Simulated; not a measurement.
# The cost of calculations on NaPt3

The system is a crystal of composition NaPt3. A relaxation of cell and atoms at the r²SCAN level (4 atoms, 10×10×10 k mesh) needed 51 s, on 1 thread of an Intel Xeon Platinum 8259CL (Cascade Lake).

Starting cell: 4 atoms, space group Pm-3m, edges of 3.952 Å, angles of 90°, 15.43 Å³ per atom. Relaxation of cell and atoms, computed with an electronic-structure code. Settings: plane waves to 500 eV with PAW; a 10×10×10 k mesh; no spin polarisation. r²SCAN took 51 s on 1 thread of an Intel Xeon Platinum 8259CL (Cascade Lake). Result: relaxed volume 15.37 Å³/atom, no gap.

Starting cell: 4 atoms, space group Pm-3m, edges of 3.929 Å, angles of 90°, 15.16 Å³ per atom. Relaxation of cell and atoms, run with an electronic-structure code. Settings: plane waves to 420 eV with PAW; a 10×10×10 k mesh; no spin polarisation. PBEsol took 25 s on 1 thread of an Arm Neoverse V2. Result: relaxed volume 15.13 Å³/atom, no gap.

The r²SCAN run was launched with `dft run input.yaml --threads 1 --pin off --max-ram 2560MiB --backend cpu --events-out ev --progress --plain --runs-dir out`.

Each time is the wall time of a single run on a host shared with other jobs, which makes it rough. The times of the program are those of a development build of December 2026. The results hold for the settings shown, and need not be converged.
